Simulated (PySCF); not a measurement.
What BLYP and PBE0 cost for C4H3F3

C4H3F3 has 10 atoms, and is taken here with a charge of −1 and with spin multiplicity 2. A run at the PBE0-D3(BJ)/ma-def2-TZVP level (263 basis functions) took 1.7 min in PySCF, on 1 thread of an Intel Xeon at 2.5 GHz. Every run below took under five minutes.

Neighbour distances: C–F 1.35 to 1.36 Å, C–C 1.34 to 1.45 Å, C–H 1.07 to 1.09 Å. Single points, run with PySCF 2.14.0 (with in-house routines). Settings: unrestricted; density fitting. Each one ran with 1 thread of an Intel Xeon at 2.5 GHz.

Method       Basis                         Energy (hartree)  Wall time
BLYP-D3(BJ)  def2-SV(P) (104 functions)    −453.21721        64 s
PBE0-D3(BJ)  ma-def2-TZVP (263 functions)  −453.39821        1.7 min

No cost ratio is given, since the runs differ in settings. The highest filled level lies above zero in at least one run, where the extra charge is then held only by the finite basis.

Times are wall-clock times, each measured once on a shared host, where other jobs can slow it. Results belong to these settings; their convergence is not shown here.
